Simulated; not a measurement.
# Timings for C2H5BGa: HF and r²SCAN

C2H5BGa has 9 atoms, and is taken here with a charge of +1 and with spin multiplicity 1. A run at the r²SCAN-D4/def2-SVP level (99 basis functions) finished in 1.9 s, on 2 threads of an Arm Neoverse V1.

Neighbour distances include: Ga–C 2.41 Å, C–C 1.30 Å, B–C 1.78 to 1.96 Å, C–H 1.08 to 1.23 Å. Single points, computed with an electronic-structure code. Hardware for each run: 2 threads of an Arm Neoverse V1.

| Method | Basis | Energy (hartree) | Wall time | Notes |
| --- | --- | --- | --- | --- |
| r²SCAN-D4 | def2-SVP (99 functions) | −2028.13880 | 1.9 s | no search from other starts |
| HF | STO-3G (38 functions) | −2002.53288 | 1.5 s |  |

No ratio is drawn from the two times, since the runs differ in settings.

The r²SCAN-D4/def2-SVP run was launched with `dft run input.yaml --threads 2 --pin off --max-ram 4350MiB --events-out events.jsonl --progress --plain --runs-dir runs`.

Times are wall-clock times, each measured once on a shared host, where other jobs can slow it. The program was a development build of December 2026, and later builds may differ in speed. Unless noted, its times include a search for a lower state from other starts. The results hold for the settings shown, and need not be converged.
